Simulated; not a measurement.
# What LDA and r²SCAN cost for Ti36B

The system is a supercell of composition Ti36B. A run at the r²SCAN level (37 atoms, 2×2×2 k mesh) took 42 s, on 8 threads of an Arm Neoverse V2. Every run below took under a minute.

Cell: 37 atoms, edges of 8.818, 8.818 and 9.297 Å, angles of 90°, 90° and 120°, 16.92 Å³ per atom. Single points with forces, computed with an electronic-structure code. Settings: a 2×2×2 k mesh; no spin polarisation. Each run used 8 threads of an Arm Neoverse V2.
- LDA (plane waves to 420 eV with PAW (an earlier set)): 17 s; no gap, largest force 0.050 eV/Å
- PBEsol (plane waves to 420 eV with PAW (an earlier set)): 18 s; no gap, largest force 0.023 eV/Å
- r²SCAN (plane waves to 500 eV with PAW (an earlier set)): 42 s; no gap, largest force 0.063 eV/Å

No ratio to LDA is drawn for r²SCAN, since the runs differ in settings.

The r²SCAN run was launched with `dft run input.yaml --threads 8 --pin off --max-ram 19783MiB --backend cpu --events-out ev --progress --plain --runs-dir out`.

Times are wall-clock times, each measured once on a shared host, where other jobs can slow it. The program was a development build of December 2026, and later builds may differ in speed. Results belong to these settings; their convergence is not shown here.
